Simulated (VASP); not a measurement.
# The cost of calculations on AgSn

The system is a crystal of composition AgSn. A run at the r²SCAN level (2 atoms, 5×5×5 k mesh) needed 50 s in VASP, with 1 MPI rank on an Intel Xeon Platinum 8481C (Sapphire Rapids). Every run below took under a minute.

Cell: 2 atoms, space group Fm-3m, edges of 4.183 Å, angles of 60°, 25.87 Å³ per atom. Single points, computed with VASP 6.6.1. Settings: a 5×5×5 k mesh.

| Method | Basis | Gap (eV) | Pressure (GPa) | Wall time | Hardware | Notes |
| --- | --- | --- | --- | --- | --- | --- |
| revPBE | PAW (Ag, Sn_d), 500 eV | none | −1.3 | 22 s | 1 MPI rank, AMD EPYC (Zen 5) | spin-polarised; also populations and fields on a grid |
| r²SCAN | PAW (Ag, Sn_d), 550 eV | none | −4.6 | 50 s | 1 MPI rank, Intel Xeon Platinum 8481C (Sapphire Rapids) | no spin polarisation |

No ratio is drawn from the two times, since the runs differ in hardware and settings. The time of r²SCAN includes a first step with PBE, which took 11 s.

Each step of the r²SCAN run was launched with `mpirun -np 1 vasp_std > vasp.out`.

Each time is the wall time of a single run on a host shared with other jobs, which makes it rough. Results belong to these settings; their convergence is not shown here.
